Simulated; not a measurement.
How long does RPA@PBE take for Sn4Se4?

Sn4Se4 has 8 atoms, and is taken here as neutral and with spin multiplicity 1. A run at the RPA@PBE/def2-SVP level (232 basis functions) finished in 26 s, on 4 threads of an Arm Neoverse V1, building on an earlier run.

Neighbour distances: Sn–Se 2.78 Å. Single points, run with an electronic-structure code. Settings: no search from other starts. Each run used 4 threads of an Arm Neoverse V1.

Method     Basis                      Energy (hartree)  Correlation energy (hartree)  HOMO–LUMO gap (eV)  Wall time  Notes
PBE-D4     def2-SVP (232 functions)   −10461.27319      –                             2.51                8.0 s      core potential; started from an earlier run
r²SCAN-D4  def2-TZVP (392 functions)  −10464.15843      –                             2.86                41 s       core potential; started from an earlier run; also forces
HF         STO-3G (180 functions)     −33347.85696      –                             9.80                13 s
PBE0-D4    def2-SVP (232 functions)   −10461.59095      –                             3.97                20 s       core potential; started from an earlier run
MP2        def2-SVP (232 functions)   −10453.28196      −1.31824                      –                   24 s       52 frozen orbitals; core potential; started from an earlier run
RPA@PBE    def2-SVP (232 functions)   −10453.78094      −1.94362                      –                   26 s       52 frozen orbitals; core potential; started from an earlier run

No ratio to PBE-D4/def2-SVP is drawn for the higher levels, because of different settings or a start from an earlier run.

The RPA@PBE/def2-SVP run was launched with:
    dft run in.yaml --threads 4 --pin off --events-out ev --progress --plain --max-ram 6963MiB

Each time is the wall time of a single run on a host shared with other jobs, which makes it rough. The times of the program are those of a development build of December 2026. The results hold for the settings shown, and need not be converged.
